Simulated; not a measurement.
Al3P4 at 7 levels of theory: results, times and hardware

Al3P4 has 7 atoms, and is taken here with a charge of −1 and with spin multiplicity 5, which need not be its ground state. A run at the CCSD(T)/def2-SVPD level (168 basis functions) needed 2.7 min, on 4 threads of an Arm Neoverse N1, building on an earlier run. Every run below took under five minutes.

Neighbour distances: P–P 2.38 Å, Al–P 2.28 to 2.73 Å, Al–Al 2.83 Å. Single points, run with an electronic-structure code. Settings: unrestricted; no search from other starts; started from an earlier run. Hardware for each run: 4 threads of an Arm Neoverse N1.

Method     Basis                       Energy (hartree)  Correlation energy (hartree)  Wall time  Notes
PBE-D4     def2-TZVPD (301 functions)  −2091.89549       –                             20 s
r²SCAN-D4  def2-TZVPD (301 functions)  −2092.72272       –                             57 s
HF         def2-TZVPD (301 functions)  −2088.84327       –                             3.4 min
BHLYP-D4   def2-TZVPD (301 functions)  −2092.86681       –                             56 s
PBE0-D4    def2-TZVPD (301 functions)  −2092.05363       –                             39 s
MP2        def2-TZVPD (301 functions)  −2089.59778       −0.75448                      79 s       35 frozen orbitals
CCSD(T)    def2-SVPD (168 functions)   −2088.87444       −0.73153                      2.7 min    35 frozen orbitals

No ratio to PBE-D4/def2-TZVPD is drawn for the higher levels, because of different settings or a start from an earlier run. The T1 diagnostic reaches 0.058, so coupled cluster is less dependable here than usual.

The CCSD(T)/def2-SVPD run was launched with:
    dft run in.yaml --threads 4 --pin off --events-out ev --progress --plain --max-ram 4787MiB

Each time is the wall time of a single run on a shared host, where other jobs can slow it. The times of the program are those of a development build of December 2026. Results belong to these settings; their convergence is not shown here.
